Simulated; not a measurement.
# Timings for La3NO2: PBE and r²SCAN

The system is a crystal of composition La3NO2. A run at the r²SCAN level (6 atoms, 12×12×12 k mesh) finished in 25 s, on 1 thread of an AMD EPYC 9R45 (Zen 5). Every run below took under a minute.

Starting cell: 6 atoms, space group I4/mmm, edges of 8.483 Å, angles of 154.2°, 154.2° and 36.9°, 19.31 Å³ per atom. Relaxation of cell and atoms, run with an electronic-structure code. Settings: plane waves to 420 eV with PAW; a 6×6×6 k mesh; no spin polarisation. PBE took 14 s on 1 thread of an AMD EPYC 9R45 (Zen 5). Result: relaxed volume 17.69 Å³/atom, no gap.

Another cell: 6 atoms, space group I4/mmm, edges of 8.201 Å, angles of 154°, 154° and 37.1°, 17.68 Å³ per atom. Single point with forces and stress, computed with an electronic-structure code. Settings: plane waves to 500 eV with PAW; a 12×12×12 k mesh; no spin polarisation. r²SCAN took 25 s on 1 thread of an AMD EPYC 9R45 (Zen 5). Result: no gap, pressure −1.0 GPa, largest force 0.029 eV/Å.

The r²SCAN run was launched with `dft run input.yaml --threads 1 --pin off --max-ram 2560MiB --backend cpu --events-out ev --progress --plain --runs-dir out`.

Each time is the wall time of a single run on a shared host, where other jobs can slow it. The program was a development build of December 2026, and later builds may differ in speed. The results hold for the settings shown, and need not be converged.
